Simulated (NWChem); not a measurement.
# How long does PBE0 take for SnGeH4Cl?

SnGeH4Cl (SMILES [Cl][SnH][GeH3]) has 7 atoms, and is taken here as neutral and with spin multiplicity 2. A run at the PBE0/def2-SVPD level (129 basis functions) finished in 97 s in NWChem, on 1 thread of an Intel Xeon Platinum 8375C (Ice Lake). Every run below took under five minutes.

Neighbour distances: Sn–Ge 2.63 Å, Sn–Cl 2.36 Å, Sn–H 1.73 Å, Ge–H 1.53 to 1.54 Å. Single points with forces, run with NWChem 7.3.0. Settings: unrestricted. Each one ran with 1 thread of an Intel Xeon Platinum 8375C (Ice Lake).
- HF (3-21G, 74 functions): 20 s; energy −8521.24851 hartree
- PBE0 (def2-SVPD, 129 functions; core potential): 97 s; energy −2753.11181 hartree, dipole 2.84 D

No cost ratio is given, since the runs differ in settings.

The PBE0/def2-SVPD run was launched with `nwchem calc.nw > calc.out`.

Each time is the wall time of a single run on a shared host, where other jobs can slow it. The results hold for the settings shown, and need not be converged.
